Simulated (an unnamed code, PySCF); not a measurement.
# InPH3Cl3: results and run times by method

InPH3Cl3 (SMILES [PH3+][In-]([Cl])([Cl])[Cl]) has 8 atoms, and is taken here as neutral and with spin multiplicity 1. A run at the CCSD(T)/def2-TZVPP level (260 basis functions) took 8.0 min in the unnamed code, on 4 threads of an Arm Neoverse N1. Every run below took under ten minutes.

Neighbour distances: In–Cl 2.33 Å, In–P 2.71 Å, P–H 1.41 Å. Single points, computed with the unnamed code. Settings: core potential. Hardware for each run: 4 threads of an Arm Neoverse N1.

| Method | Basis | Energy (hartree) | Correlation energy (hartree) | HOMO–LUMO gap (eV) | Dipole (D) | Wall time | Notes |
| --- | --- | --- | --- | --- | --- | --- | --- |
| LDA | def2-TZVPP (260 functions) | −1908.03887 | – | 4.39 | – | 2.6 s |  |
| revPBE-D4 | def2-TZVPP (260 functions) | −1913.85195 | – | 4.62 | – | 4.5 s |  |
| B97M-V | def2-TZVPP (260 functions) | −1913.66677 | – | 5.27 | – | 24 s |  |
| r²SCAN-D4 | def2-TZVPP (260 functions) | −1914.06563 | – | 5.17 | 6.04 | 12 s | also forces |
| HSE06-D4 | def2-TZVPP (260 functions) | −1913.49927 | – | 6.11 | – | 10 s |  |
| PBE0-D4 | def2-TZVPP (260 functions) | −1913.53124 | – | 6.88 | – | 9.0 s |  |
| r²SCAN0-D4 | def2-TZVPP (260 functions) | −1914.02006 | – | 7.27 | – | 15 s |  |
| B2PLYP | def2-TZVPP (260 functions) | −1913.37754 | – | – | – | 13 s | 24 frozen orbitals |
| MP2 | def2-QZVPP (452 functions) | −1911.74441 | −1.26867 | – | – | 35 s | 24 frozen orbitals |
| RPA@PBE | def2-TZVPP (260 functions) | −1911.97407 | −1.62605 | – | – | 12 s | 24 frozen orbitals |
| CCSD(T) | def2-TZVPP (260 functions) | −1911.53667 | −1.11072 | – | – | 8.0 min | 24 frozen orbitals |

At the same numerical settings on the same kind of machine, B2PLYP/def2-TZVPP took about 5.1 times as long as LDA/def2-TZVPP, RPA@PBE/def2-TZVPP about 4.5 times and CCSD(T)/def2-TZVPP about 190 times. No ratio to LDA/def2-TZVPP is drawn for r²SCAN-D4/def2-TZVPP or MP2/def2-QZVPP, since the runs differ in settings.

Another geometry was used too. Neighbour distances: In–Cl 2.33 Å, In–P 2.70 Å, P–H 1.41 Å. Single points, run with PySCF 2.14.0. Settings: density fitting; core potential. Each one ran with 2 threads of an Intel Xeon Platinum 8375C (Ice Lake).

| Method | Basis | Energy (hartree) | Correlation energy (hartree) | HOMO–LUMO gap (eV) | Dipole (D) | Notes |
| --- | --- | --- | --- | --- | --- | --- |
| PBE-D4 | def2-TZVPP (260 functions) | −1913.38649 | – | 4.57 | 5.73 |  |
| r²SCAN-D4 | def2-TZVPP (260 functions) | −1914.06670 | – | 5.18 | 5.93 |  |
| ωB97M-V | def2-TZVPP (260 functions) | −1913.96158 | – | 11.09 | 5.83 |  |
| PBE-QIDH | def2-TZVPP (260 functions) | −1912.98868 | – | – | – | 24 frozen orbitals |
| MP2 | def2-TZVPP (260 functions) | −1911.43239 | −1.00586 | – | – | 24 frozen orbitals |
| CCSD(T) | def2-SVP (113 functions) | −1910.50847 | −0.68331 | – | – | 24 frozen orbitals |

The CCSD(T)/def2-TZVPP run was launched with `dft run in.yaml --threads 4 --pin off --events-out ev --progress --plain --max-ram 10444MiB`.

Times are wall-clock times, each measured once on a shared host, where other jobs can slow it. The times of the unnamed code are those of a development build of December 2026. Unless noted, its times include a search for a lower state from other starts. The results hold for the settings shown, and need not be converged.
